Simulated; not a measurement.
# The cost of calculations on ZnF2

ZnF2 has 3 atoms, and is taken here with a charge of +1 and with spin multiplicity 4, which need not be its ground state. A geometry optimisation at the B3LYP-D4/def2-TZVP level (110 basis functions) took 9.0 s, on 2 threads of an Arm Neoverse V2. Every run below took under a minute.

Neighbour distances at the start: Zn–F 1.78 Å. Geometry optimisation, run with an electronic-structure code. Settings: def2-TZVP (110 functions); unrestricted; no search from other starts. B3LYP-D4 took 9.0 s on 2 threads of an Arm Neoverse V2. Result: energy −1978.66204 hartree.

The geometry is the same as at the start above. Single point, run with an electronic-structure code. Settings: STO-3G (28 functions); unrestricted; no search from other starts. B3LYP5 took 23 s on 2 threads of an Arm Neoverse V2. Result: energy −1954.98956 hartree.

The B3LYP-D4/def2-TZVP run was launched with `dft run in.yaml --threads 2 --pin off --events-out ev --progress --plain --max-ram 4352MiB`.

Times are wall-clock times, each measured once on a shared host, where other jobs can slow it. The program was a development build of December 2026, and later builds may differ in speed. Results belong to these settings; their convergence is not shown here.
